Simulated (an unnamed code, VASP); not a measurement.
# The cost of calculations on Sb2Se3

The system is a crystal of composition Sb2Se3.

Cell: 5 atoms, space group P-3m1, edges of 4.069, 4.069 and 10.535 Å, angles of 90°, 90° and 120°, 30.22 Å³ per atom. Single points with forces and stress, run with VASP 6.6.1. Settings: plane waves to 520 eV with PAW (Sb, Se); an 8×8×5 k mesh; no spin polarisation. Each run used 1 MPI rank on an Intel Xeon Platinum 8259CL (Cascade Lake).
- PBE: 3.2 min; gap 0.46 eV, pressure 0.0 GPa, largest force 0.025 eV/Å
- revPBE (also fields on a grid): 4.1 min; gap 0.50 eV, pressure 1.0 GPa, largest force 0.048 eV/Å

No ratio is drawn from the two times, since the runs differ in settings.

Another cell: 5 atoms, space group P-3m1, edges of 4.070, 4.070 and 10.564 Å, angles of 90°, 90° and 120°, 30.31 Å³ per atom. Single point with forces and stress, run with the unnamed code. Settings: plane waves to 500 eV with PAW; a 12×12×4 k mesh; no spin polarisation. r²SCAN result: gap 0.64 eV, pressure −1.2 GPa, largest force 0.151 eV/Å.

The r²SCAN run was launched with `dft run input.yaml --threads 1 --pin off --max-ram 2560MiB --backend cpu --events-out ev --progress --plain --runs-dir out`.

Each time is the wall time of a single run on a host shared with other jobs, which makes it rough. The unnamed code was a development build of December 2026. Gaps are read on the k mesh, which can miss the band edges. Results belong to these settings; their convergence is not shown here.
